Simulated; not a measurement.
# CH8AlNSi at 2 levels of theory: results, times and hardware

CH8AlNSi (SMILES C=[N+]([AlH3-])[SiH3]) has 12 atoms, and is taken here as neutral and with spin multiplicity 1. A run at the r²SCAN-D4/def2-SVP level (104 basis functions) needed 1.5 s, on 2 threads of an Intel Xeon at 2.7 GHz. Every run below took under ten seconds.

Neighbour distances include: Si–N 1.78 Å, Al–N 1.98 Å, C–N 1.26 Å, Si–H 1.45 to 1.46 Å. Single points, run with an electronic-structure code. Each run used 2 threads of an Intel Xeon at 2.7 GHz.
- r²SCAN-D4 (def2-SVP, 104 functions; no search from other starts): 1.5 s; energy −629.21075 hartree
- HF (STO-3G, 36 functions): 0.27 s; energy −620.39511 hartree

No cost ratio is given, since the runs differ in settings.

The r²SCAN-D4/def2-SVP run was launched with `dft run input.yaml --threads 2 --pin off --max-ram 4350MiB --events-out events.jsonl --progress --plain --runs-dir runs`.

Times are wall-clock times, each measured once on a host shared with other jobs, which makes it rough. The program was a development build of December 2026, and later builds may differ in speed. Unless noted, its times include a search for a lower state from other starts. The results hold for the settings shown, and need not be converged.
